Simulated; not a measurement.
Timings for CH2CaNaS: HF and r²SCAN

CH2CaNaS has 6 atoms, and is taken here with a charge of −1 and with spin multiplicity 1. A run at the r²SCAN-D4/def2-SVPD level (108 basis functions) finished in 3.6 s, on 2 threads of an Arm Neoverse V2. Every run below took under ten seconds.

Neighbour distances include: Ca–S 3.38 Å, Na–Ca 2.90 Å, Na–S 2.79 Å, Ca–C 2.45 Å. Single points, computed with an electronic-structure code. Each one ran with 2 threads of an Arm Neoverse V2.

Method     Basis                      Energy (hartree)  Wall time  Notes
r²SCAN-D4  def2-SVPD (108 functions)  −1276.88662       3.6 s      no search from other starts
HF         STO-3G (38 functions)      −1261.24195       0.20 s

No ratio is drawn from the two times, since the runs differ in settings.

The r²SCAN-D4/def2-SVPD run was launched with:
    dft run input.yaml --threads 2 --pin off --max-ram 4350MiB --events-out events.jsonl --progress --plain --runs-dir runs

Times are wall-clock times, each measured once on a host shared with other jobs, which makes it rough. The program was a development build of December 2026, and later builds may differ in speed. Unless noted, its times include a search for a lower state from other starts. The results hold for the settings shown, and need not be converged.
